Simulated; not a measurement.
# C4H8Cl2OSi at 2 levels of theory: results, times and hardware

C4H8Cl2OSi has 16 atoms, and is taken here as neutral and with spin multiplicity 1. A run at the r²SCAN-D4/def2-SVP level (164 basis functions) took 2.8 s, on 4 threads of an Arm Neoverse V1.

Neighbour distances include: Si–Cl 2.01 Å, C–Cl 1.77 Å, Si–O 1.66 Å, Si–C 1.90 to 2.33 Å. Single points, run with an electronic-structure code. Each run used 4 threads of an Arm Neoverse V1.
- r²SCAN-D4 (def2-SVP, 164 functions; no search from other starts): 2.8 s; energy −1441.66821 hartree
- HF (STO-3G, 60 functions): 0.28 s; energy −1422.99321 hartree

No cost ratio is given, since the runs differ in settings.

The r²SCAN-D4/def2-SVP run was launched with `dft run input.yaml --threads 4 --pin off --max-ram 7830MiB --events-out events.jsonl --progress --plain --runs-dir runs`.

Each time is the wall time of a single run on a host shared with other jobs, which makes it rough. The times of the program are those of a development build of December 2026. Unless noted, its times include a search for a lower state from other starts. The results hold for the settings shown, and need not be converged.
